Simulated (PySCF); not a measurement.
Timings for C6H19GaO5Si3: WP04 and PBE0

C6H19GaO5Si3 (SMILES C[Si]1(C)O[Si]2(C)O[Si](C)(C)[O][Ga-]([CH3])([O]1)[OH+]2) has 34 atoms, and is taken here as neutral and with spin multiplicity 1. An NMR calculation at the PBE0/pcSseg-1 level (395 basis functions) finished in 3.2 min in PySCF, on 1 thread of an Intel Xeon 6975P-C (Granite Rapids).

Neighbour distances include: Ga–O 1.80 to 2.17 Å, Ga–C 2.01 Å, Si–O 1.59 to 1.71 Å, Si–C 1.88 to 1.90 Å. NMR calculations, run with PySCF 2.14.0 (with in-house routines). Settings: density fitting. Hardware for each run: 1 thread of an Intel Xeon 6975P-C (Granite Rapids).

Method  Basis                     Mean C shielding (ppm)  Mean H shielding (ppm)  HOMO–LUMO gap (eV)  Wall time
PBE0    pcSseg-1 (395 functions)  186.4                   31.48                   7.67                3.2 min
WP04    def2-SVP (335 functions)  186.0                   31.86                   7.22                2.4 min

No ratio is drawn from the two times, since the runs differ in settings.

Each time is the wall time of a single run on a host shared with other jobs, which makes it rough. Results belong to these settings; their convergence is not shown here.
